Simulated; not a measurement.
# The cost of calculations on BeZn15Se16

The system is a periodic cell of composition BeZn15Se16. A run at the HSE06 level (64 atoms, 1×1×1 k mesh) needed 33 s, on one NVIDIA GB200 GPU and 8 threads of an Arm Neoverse V2. Every run below took under a minute.

Cell: 64 atoms, edges of 11.204 Å, angles of 90°, 21.98 Å³ per atom. Single point with forces, populations and analysis of states, computed with an electronic-structure code. Settings: plane waves to 420 eV with PAW; a 1×1×1 k mesh; no spin polarisation. HSE06 took 33 s on one NVIDIA GB200 GPU and 8 threads of an Arm Neoverse V2. Result: gap 2.64 eV, largest force 0.164 eV/Å.

Starting cell: 64 atoms, space group P1, edges of 11.206 Å, angles of 90°, 21.99 Å³ per atom. Relaxation of the atoms and part of the cell, computed with an electronic-structure code. Further output: populations. Settings: plane waves to 420 eV with PAW; a 1×1×1 shifted k mesh; no spin polarisation; symmetry off. PBEsol took 5.2 s on one NVIDIA GB200 GPU and 8 threads of an Arm Neoverse V2. Result: relaxed volume 21.98 Å³/atom, gap 2.49 eV.

The HSE06 run was launched with `dft run in.yaml --threads 8 --pin off --max-ram 118750MiB --runs-dir r --events-out ev --progress --plain --backend cuda --devices 0, --max-vram 170GiB`.

Times are wall-clock times, each measured once on a shared host, where other jobs can slow it. Other jobs may have used the GPU too. The program was a development build of December 2026, and later builds may differ in speed. Gaps are read on the k mesh, which can miss the band edges. The results hold for the settings shown, and need not be converged.
